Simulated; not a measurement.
# C2H7BSSi at 8 levels of theory: results, times and hardware

C2H7BSSi (SMILES S[SiH]1BCC1) has 12 atoms, and is taken here as neutral and with spin multiplicity 1. A run at the CCSD(T)/def2-TZVPP level (275 basis functions) took 2.9 min, on 4 threads of an Arm Neoverse V1. Every run below took under five minutes.

Neighbour distances include: Si–S 2.15 Å, Si–C 1.90 Å, B–Si 2.02 Å, C–C 1.55 Å. Single points, computed with an electronic-structure code. Each one ran with 4 threads of an Arm Neoverse V1.

| Method | Basis | Energy (hartree) | Correlation energy (hartree) | HOMO–LUMO gap (eV) | Dipole (D) | Wall time | Notes |
| --- | --- | --- | --- | --- | --- | --- | --- |
| PBE-D4 | def2-TZVPP (275 functions) | −792.52932 | – | 2.93 | 1.54 | 3.2 s | also forces |
| r²SCAN-D4 | def2-TZVPP (275 functions) | −792.87822 | – | 3.50 | 1.56 | 6.0 s | also forces |
| PBE0-D4 | def2-TZVPP (275 functions) | −792.61293 | – | 5.10 | – | 3.8 s |  |
| ωB97M-V | def2-TZVPP (275 functions) | −792.89408 | – | 9.22 | 1.46 | 14 s | also forces |
| ωB97X-V | def2-TZVPP (275 functions) | −792.86698 | – | 9.63 | – | 9.5 s |  |
| B2PLYP | def2-TZVPP (275 functions) | −792.64214 | – | – | – | 7.0 s | 13 frozen orbitals |
| MP2 | def2-QZVPP (521 functions) | −791.80937 | −0.78603 | – | – | 29 s | 13 frozen orbitals |
| CCSD(T) | def2-TZVPP (275 functions) | −791.82869 | −0.83000 | – | – | 2.9 min | 13 frozen orbitals |

At the same numerical settings on the same kind of machine, r²SCAN-D4/def2-TZVPP took about 1.9 times as long as PBE-D4/def2-TZVPP, and ωB97M-V/def2-TZVPP about 4.4 times. No ratio to PBE-D4/def2-TZVPP is drawn for the other higher levels, since the runs differ in settings.

The CCSD(T)/def2-TZVPP run was launched with `dft run in.yaml --threads 4 --pin off --events-out ev --progress --plain --max-ram 10444MiB`.

Times are wall-clock times, each measured once on a shared host, where other jobs can slow it. The program was a development build of December 2026, and later builds may differ in speed. Unless noted, its times include a search for a lower state from other starts. The results hold for the settings shown, and need not be converged.
